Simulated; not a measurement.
CH5SiSn at 4 levels of theory: results, times and hardware

CH5SiSn (SMILES C[SiH]=[SnH]) has 8 atoms, and is taken here as neutral and with spin multiplicity 2. A run at the CCSD(T)/def2-SVP level (83 basis functions) finished in 7.8 s, on 2 threads of an Intel Xeon 6975P-C (Granite Rapids). Every run below took under ten seconds.

Neighbour distances include: Sn–Si 2.56 Å, Si–C 1.89 Å, Sn–H 1.78 Å, Si–H 1.51 Å. Single points, computed with an electronic-structure code. Settings: unrestricted; core potential. Each run used 2 threads of an Intel Xeon 6975P-C (Granite Rapids).

Method   Basis                       Energy (hartree)  Correlation energy (hartree)  Dipole (D)  Wall time  Notes
PBE0     def2-TZVPD (181 functions)  −544.71993        –                             1.71        5.7 s      also forces
MP2      def2-TZVPP (193 functions)  −543.64585        −0.59803                      –           7.5 s      10 frozen orbitals
CCSD(T)  def2-SVP (83 functions)     −543.28312        −0.38846                      –           7.8 s      10 frozen orbitals

No ratio to PBE0/def2-TZVPD is drawn for MP2/def2-TZVPP or CCSD(T)/def2-SVP, since the runs differ in settings.

Another geometry was used too. Neighbour distances include: Sn–Si 2.49 Å, Si–C 1.92 Å, Sn–H 1.79 Å, Si–H 1.48 Å. Single point, run with an electronic-structure code. Settings: def2-SVP (83 functions); unrestricted; no search from other starts; core potential. r²SCAN-D4 took 1.6 s on 2 threads of an Intel Xeon 6975P-C (Granite Rapids). Result: energy −544.75900 hartree.

The CCSD(T)/def2-SVP run was launched with:
    dft run input.yaml --threads 2 --pin off --max-ram 4350MiB --events-out events.jsonl --progress --plain --runs-dir runs

Times are wall-clock times, each measured once on a shared host, where other jobs can slow it. The program was a development build of December 2026, and later builds may differ in speed. Unless noted, its times include a search for a lower state from other starts. Results belong to these settings; their convergence is not shown here.
